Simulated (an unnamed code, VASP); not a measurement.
# What PBE and HSE06 cost for Ga3SbAs2

The system is a crystal of composition Ga3SbAs2. A run at the HSE06 level (6 atoms, 6×6×2 k mesh) finished in 78 s in the unnamed code, on 4 threads of an Arm Neoverse V2.

Cell: 6 atoms, space group P3m1, edges of 4.125, 4.125 and 10.102 Å, angles of 90°, 90° and 120°, 24.81 Å³ per atom. Single points with forces and stress, run with the unnamed code. Settings: no spin polarisation. Hardware for each run: 4 threads of an Arm Neoverse V2.
- PBE (plane waves to 420 eV with PAW; 12×12×4 mesh; also bands on a path): 18 s; no gap, pressure 2.3 GPa, largest force 0.042 eV/Å
- r²SCAN (plane waves to 500 eV with PAW; 6×6×2 mesh): 5.5 s; no gap, pressure 0.0 GPa, largest force 0.004 eV/Å
- HSE06 (plane waves to 420 eV with PAW; 6×6×2 mesh; also fields on a grid): 78 s; gap 0.26 eV, pressure 0.2 GPa, largest force 0.084 eV/Å

No ratio to PBE is drawn for r²SCAN or HSE06, since the runs differ in settings.

Starting cell: 6 atoms, space group P3m1, edges of 4.181, 4.181 and 10.231 Å, angles of 90°, 90° and 120°, 25.82 Å³ per atom. Relaxation of cell and atoms, computed with VASP 6.6.1. Settings: plane waves to 600 eV with PAW (As, Ga_d, Sb); a 6×6×2 k mesh; no spin polarisation; r²SCAN. Result: relaxed volume 24.82 Å³/atom, no gap.

The HSE06 run was launched with `dft run input.yaml --threads 4 --pin off --max-ram 4608MiB --backend cpu --events-out ev --progress --plain --runs-dir out`.

Each time is the wall time of a single run on a host shared with other jobs, which makes it rough. The times of the unnamed code are those of a development build of December 2026. Gaps are read on the k mesh, which can miss the band edges. The results hold for the settings shown, and need not be converged.
